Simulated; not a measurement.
# How long does HSE06 take for Ga63GeO96?

The system is a supercell of composition Ga63GeO96 with a charge of +2 per cell. A run at the HSE06 level (160 atoms, 1×1×1 shifted k mesh) finished in 5.0 min, on one NVIDIA GB200 GPU and 8 threads of an Arm Neoverse V2.

Cell: 160 atoms, edges of 12.277, 12.189 and 11.621 Å, angles of 90°, 103.7° and 90°, 10.56 Å³ per atom. Single points with forces, populations and analysis of states, run with an electronic-structure code. Settings: a 1×1×1 shifted k mesh; spin-polarised; symmetry off. Each one ran with one NVIDIA GB200 GPU and 8 threads of an Arm Neoverse V2.

| Method | Basis | Gap (eV) | Largest force (eV/Å) | Net moment (μB) | Wall time |
| --- | --- | --- | --- | --- | --- |
| r²SCAN | PAW, 500 eV | 0.03 | 0.278 | 0.99 | 16 s |
| HSE06 | PAW, 420 eV | 0.15 | 0.438 | 1.00 | 5.0 min |

No cost ratio is given, since the runs differ in settings. At one k point in this cell, the results of HSE06 may be off.

The HSE06 run was launched with `dft run in.yaml --threads 8 --pin off --max-ram 118750MiB --runs-dir r --events-out ev --progress --plain --backend cuda --devices 0, --max-vram 170GiB`.

Times are wall-clock times, each measured once on a shared host, where other jobs can slow it. Other jobs may have used the GPU too. The program was a development build of December 2026, and later builds may differ in speed. With spin, its times can include a search for a lower state. Gaps lie between the cell's highest filled and lowest empty level on the k mesh. The results hold for the settings shown, and need not be converged.
